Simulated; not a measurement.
The cost of calculations on AlHSe

AlHSe has 3 atoms, and is taken here as neutral and with spin multiplicity 1. A run at the CCSD(T)/def2-QZVPP level (189 basis functions) finished in 12 s, on 1 thread of an Intel Xeon 6975P-C (Granite Rapids). Every run below took under a minute.

Neighbour distances: Al–Se 2.31 Å, Se–H 1.47 Å. Single points, computed with an electronic-structure code. Settings: def2-QZVPP (189 functions). Each run used 1 thread of an Intel Xeon 6975P-C (Granite Rapids).

Method   Energy (hartree)  Correlation energy (hartree)  HOMO–LUMO gap (eV)  Wall time  Notes
BLYP     −2644.69504       –                             –                   1.6 s
PBE      −2644.15200       –                             3.73                1.5 s
B97M-V   −2644.13949       –                             –                   5.5 s
r²SCAN   −2644.60090       –                             –                   2.7 s
HF       −2642.39838       –                             –                   11 s       unrestricted
B3LYP    −2644.70507       –                             –                   2.6 s
PBE0     −2644.24355       –                             5.46                2.5 s
ωB97M-V  −2644.49221       –                             9.15                6.5 s
B2PLYP   −2644.11423       –                             –                   6.0 s      19 frozen orbitals
CCSD(T)  −2642.67066       −0.27225                      –                   12 s       19 frozen orbitals

At the same numerical settings on the same kind of machine, ωB97M-V took about 4.3 times as long as PBE, B2PLYP about 4.0 times and CCSD(T) about 8.0 times.

The CCSD(T) run was launched with:
    dft run in.yaml --threads 1 --pin off --events-out ev --progress --plain --max-ram 2393MiB

Each time is the wall time of a single run on a host shared with other jobs, which makes it rough. The program was a development build of December 2026, and later builds may differ in speed. Unless noted, its times include a search for a lower state from other starts. The results hold for the settings shown, and need not be converged.
